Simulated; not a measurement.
# Mo3Cu3Cl at 2 levels of theory: results, times and hardware

The system is a crystal of composition Mo3Cu3Cl. A run at the r²SCAN level (7 atoms, 10×8×6 k mesh) needed 56 s, on 1 thread of an AMD EPYC 9R45 (Zen 5). Every run below took under five minutes.

Cell: 7 atoms, space group Pmmm, edges of 3.479, 4.147 and 7.145 Å, angles of 90°, 14.73 Å³ per atom. Single points with forces and stress, computed with an electronic-structure code. Settings: a 10×8×6 k mesh; no spin polarisation. Each one ran with 1 thread of an AMD EPYC 9R45 (Zen 5).

| Method | Basis | Gap (eV) | Pressure (GPa) | Largest force (eV/Å) | Wall time | Notes |
| --- | --- | --- | --- | --- | --- | --- |
| PBE | PAW, 420 eV | none | 0.0 | 0.000 | 2.0 min | also bands on a path, DOS, Bader charges, populations and fields on a grid |
| r²SCAN | PAW, 500 eV | none | −3.6 | 0.207 | 56 s |  |

No ratio is drawn from the two times, since the runs differ in settings.

The r²SCAN run was launched with `dft run input.yaml --threads 1 --pin off --max-ram 2560MiB --backend cpu --events-out ev --progress --plain --runs-dir out`.

Each time is the wall time of a single run on a shared host, where other jobs can slow it. The program was a development build of December 2026, and later builds may differ in speed. The results hold for the settings shown, and need not be converged.
